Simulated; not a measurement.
The cost of calculations on LiGeSbN2

The system is a crystal of composition LiGeSbN2. A run at the r²SCAN level (5 atoms, 12×12×4 k mesh) finished in 12 s, on 1 thread of an Intel Xeon 6975P-C (Granite Rapids). Every run below took under a minute.

Cell: 5 atoms, space group P3m1, edges of 3.152, 3.152 and 7.977 Å, angles of 90°, 90° and 120°, 13.73 Å³ per atom. Single points with forces and stress, computed with an electronic-structure code. Settings: a 12×12×4 k mesh; no spin polarisation. Each one ran with 1 thread of an Intel Xeon 6975P-C (Granite Rapids).

Method  Basis        Gap (eV)  Pressure (GPa)  Largest force (eV/Å)  Wall time  Notes
PBE     PAW, 420 eV  none      0.0             0.008                 48 s       also bands on a path, DOS, Bader charges, populations and fields on a grid
r²SCAN  PAW, 500 eV  none      −3.3            0.481                 12 s

No ratio is drawn from the two times, since the runs differ in settings.

The r²SCAN run was launched with:
    dft run input.yaml --threads 1 --pin off --max-ram 2560MiB --backend cpu --events-out ev --progress --plain --runs-dir out

Each time is the wall time of a single run on a shared host, where other jobs can slow it. The times of the program are those of a development build of December 2026. Results belong to these settings; their convergence is not shown here.
